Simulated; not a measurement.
Timings for P2: ωB97 and B3LYP

P2 has 2 atoms, and is taken here with a charge of +2 and with spin multiplicity 1. A run at the B3LYP-D4/x2c-TZVPPall level (84 basis functions) needed 2.0 s, on 2 threads of an AMD EPYC 7R13 (Zen 3). Every run below took under a minute.

Neighbour distances: P–P 1.97 Å. Single point with forces, run with an electronic-structure code. Settings: x2c-TZVPPall (84 functions). B3LYP-D4 took 2.0 s on 2 threads of an AMD EPYC 7R13 (Zen 3). Result: energy −683.33585 hartree.

Another geometry was used too. Neighbour distances: P–P 1.81 Å. The geometry need not be a minimum. Single point, run with an electronic-structure code. Settings: x2c-TZVPPall (84 functions); density fitting. ωB97 took 12 s on 2 threads of an AMD EPYC 7R13 (Zen 3). Result: energy −683.23101 hartree.

The B3LYP-D4 run was launched with:
    dft run in.yaml --threads 2 --pin off --events-out ev --progress --plain --max-ram 32768MiB --backend cpu

Times are wall-clock times, each measured once on a shared host, where other jobs can slow it. The program was a development build of December 2026, and later builds may differ in speed. Unless noted, its times include a search for a lower state from other starts. The results hold for the settings shown, and need not be converged.
